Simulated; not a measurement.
# How long does r²SCAN take for C2H3Ca?

C2H3Ca (SMILES [CH]1[CH2][Ca]1) has 6 atoms, and is taken here as neutral and with spin multiplicity 2. A run at the r²SCAN-D4/def2-SVP level (67 basis functions) took 6.9 s, on 1 thread of an Intel Xeon at 2.5 GHz (Skylake/Cascade Lake).

Neighbour distances: Ca–C 2.36 to 3.01 Å, C–C 1.33 Å, C–H 1.09 to 1.10 Å. Single points, computed with an electronic-structure code. Settings: unrestricted. Hardware for each run: 1 thread of an Intel Xeon at 2.5 GHz (Skylake/Cascade Lake).

| Method | Basis | Energy (hartree) | Wall time | Notes |
| --- | --- | --- | --- | --- |
| r²SCAN-D4 | def2-SVP (67 functions) | −755.29861 | 6.9 s | no search from other starts |
| HF | STO-3G (26 functions) | −746.42322 | 1.5 s |  |

No cost ratio is given, since the runs differ in settings. ⟨S²⟩ of the unrestricted determinant reaches 1.06, against 0.75 for a pure spin state.

The r²SCAN-D4/def2-SVP run was launched with `dft run input.yaml --threads 1 --pin off --max-ram 2610MiB --events-out events.jsonl --progress --plain --runs-dir runs`.

Times are wall-clock times, each measured once on a shared host, where other jobs can slow it. The program was a development build of December 2026, and later builds may differ in speed. Unless noted, its times include a search for a lower state from other starts. The results hold for the settings shown, and need not be converged.
